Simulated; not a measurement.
# How long does CCSD(T) take for C3H5Cl2?

C3H5Cl2 (SMILES CC[C](Cl)Cl) has 10 atoms, and is taken here as neutral and with spin multiplicity 2. A run at the CCSD(T)/def2-SVP level (103 basis functions) took 49 s, on 2 threads of an Intel Xeon at 2.5 GHz (Skylake/Cascade Lake). Every run below took under a minute.

Neighbour distances: C–Cl 1.74 Å, C–C 1.50 to 1.54 Å, C–H 1.10 Å. Single points, computed with an electronic-structure code. Settings: unrestricted. Each one ran with 2 threads of an Intel Xeon at 2.5 GHz (Skylake/Cascade Lake).
- MP2 (def2-TZVPP, 247 functions; 13 frozen orbitals): 19 s; energy −1036.40884 hartree, correlation energy −0.86849 hartree
- CCSD(T) (def2-SVP, 103 functions; 13 frozen orbitals): 49 s; energy −1035.84449 hartree, correlation energy −0.75137 hartree

No cost ratio is given, since the runs differ in settings.

Another geometry was used too. Neighbour distances: C–Cl 1.66 Å, C–C 1.46 to 1.57 Å, C–H 1.10 Å. Single point, run with an electronic-structure code. Settings: def2-TZVPD (248 functions); unrestricted; no search from other starts. PBE0 took 10 s on 2 threads of an Arm Neoverse V1. Result: energy −1037.30103 hartree.

Another geometry was used too. Neighbour distances: C–Cl 1.71 Å, C–C 1.49 to 1.54 Å, C–H 1.09 Å. Single point, computed with an electronic-structure code. Settings: def2-SVP (103 functions); unrestricted; no search from other starts. r²SCAN-D4 took 5.7 s on 2 threads of an Intel Xeon at 2.5 GHz (Skylake/Cascade Lake). Result: energy −1037.17533 hartree.

The CCSD(T)/def2-SVP run was launched with `dft run input.yaml --threads 2 --pin off --max-ram 4350MiB --events-out events.jsonl --progress --plain --runs-dir runs`.

Each time is the wall time of a single run on a host shared with other jobs, which makes it rough. The program was a development build of December 2026, and later builds may differ in speed. Unless noted, its times include a search for a lower state from other starts. Results belong to these settings; their convergence is not shown here.
